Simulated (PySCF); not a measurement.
# What WP04 and PBE0 cost for C8H7BrO

C8H7BrO (SMILES Cc1cccc(C(=O)Br)c1) has 17 atoms, and is taken here as neutral and with spin multiplicity 1. An NMR calculation at the PBE0/pcSseg-1 level (229 basis functions) needed 86 s in PySCF, on 1 thread of an Arm Neoverse N1.

Neighbour distances: C–Br 1.97 Å, C–O 1.18 Å, C–C 1.39 to 1.50 Å, C–H 1.09 to 1.10 Å. NMR calculations, computed with PySCF 2.14.0 (with in-house routines). Settings: pcSseg-1 (229 functions); density fitting. Hardware for each run: 1 thread of an Arm Neoverse N1.
- PBE0 (continuum solvent, dimethylsulfoxide): 86 s; mean C shielding 53.5 ppm, mean H shielding 25.48 ppm, HOMO–LUMO gap 5.29 eV
- WP04: 86 s; mean C shielding 41.4 ppm, mean H shielding 26.18 ppm, HOMO–LUMO gap 4.50 eV

No cost ratio is given, since the runs differ in settings.

Times are wall-clock times, each measured once on a host shared with other jobs, which makes it rough. Results belong to these settings; their convergence is not shown here.
